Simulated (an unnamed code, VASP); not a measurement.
# Timings for LaRhI6: r²SCAN

The system is a crystal of composition LaRhI6. A relaxation of cell and atoms at the r²SCAN+rVV10 level (8 atoms, 6×6×2 k mesh) finished in 1.8 min in the unnamed code, on 4 threads of an Arm Neoverse V1.

Starting cell: 8 atoms, space group P4/mmm, edges of 4.613, 4.613 and 12.054 Å, angles of 90°, 32.07 Å³ per atom. Relaxation of cell and atoms, computed with the unnamed code. Settings: plane waves to 500 eV with PAW; a 6×6×2 k mesh; no spin polarisation. r²SCAN+rVV10 took 1.8 min on 4 threads of an Arm Neoverse V1. Result: relaxed volume 33.54 Å³/atom, no gap.

The cell is the same as at the start above. Single point with forces and stress, run with VASP 6.6.1. Settings: plane waves to 520 eV with PAW (I, La, Rh_pv); a 4×4×2 k mesh; no spin polarisation; PBEsol. Result: no gap, pressure 0.0 GPa.

A busy host probably lengthened the run of PBEsol.

The r²SCAN+rVV10 run was launched with `dft run input.yaml --threads 4 --pin off --max-ram 4608MiB --backend cpu --events-out ev --progress --plain --runs-dir out`.

Each time is the wall time of a single run on a host shared with other jobs, which makes it rough. The unnamed code was a development build of December 2026, and later builds may differ in speed. Results belong to these settings; their convergence is not shown here.
